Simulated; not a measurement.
What PBE and CCSD(T) cost for LaF3

LaF3 has 4 atoms, and is taken here as neutral and with spin multiplicity 3, which need not be its ground state. A run at the CCSD(T)/def2-TZVPP level (149 basis functions) finished in 3.7 min, on 4 threads of an Arm Neoverse V1, building on an earlier run. Every run below took under five minutes.

Neighbour distances: La–F 2.21 to 2.22 Å. Single points, run with an electronic-structure code. Settings: unrestricted; no search from other starts; core potential; started from an earlier run. Each run used 4 threads of an Arm Neoverse V1.

Method     Basis                       Energy (hartree)  Correlation energy (hartree)  Wall time  Notes
LDA        def2-TZVP (133 functions)   −329.32271        –                             1.3 s
PBE-D4     def2-TZVP (133 functions)   −331.04532        –                             2.3 s
r²SCAN-D4  def2-TZVP (133 functions)   −331.18861        –                             6.5 s
B3LYP-D4   def2-TZVP (133 functions)   −331.29983        –                             3.5 s
HSE06-D4   def2-TZVP (133 functions)   −330.97240        –                             3.5 s
PBE0-D4    def2-TZVP (133 functions)   −330.98457        –                             6.0 s
MP2        def2-TZVP (133 functions)   −330.53884        −0.91863                      1.8 s      3 frozen orbitals
RPA@PBE    def2-TZVP (133 functions)   −331.02989        −1.53048                      3.4 s      3 frozen orbitals
CCSD(T)    def2-TZVPP (149 functions)  −330.62888        −1.00165                      3.7 min    3 frozen orbitals

No ratio to PBE-D4/def2-TZVP is drawn for the higher levels, because of different settings or a start from an earlier run. The T1 diagnostic reaches 0.084, so coupled cluster is less dependable here than usual.

The CCSD(T)/def2-TZVPP run was launched with:
    dft run in.yaml --threads 4 --pin off --events-out ev --progress --plain --max-ram 3916MiB

Times are wall-clock times, each measured once on a host shared with other jobs, which makes it rough. The program was a development build of December 2026, and later builds may differ in speed. The results hold for the settings shown, and need not be converged.
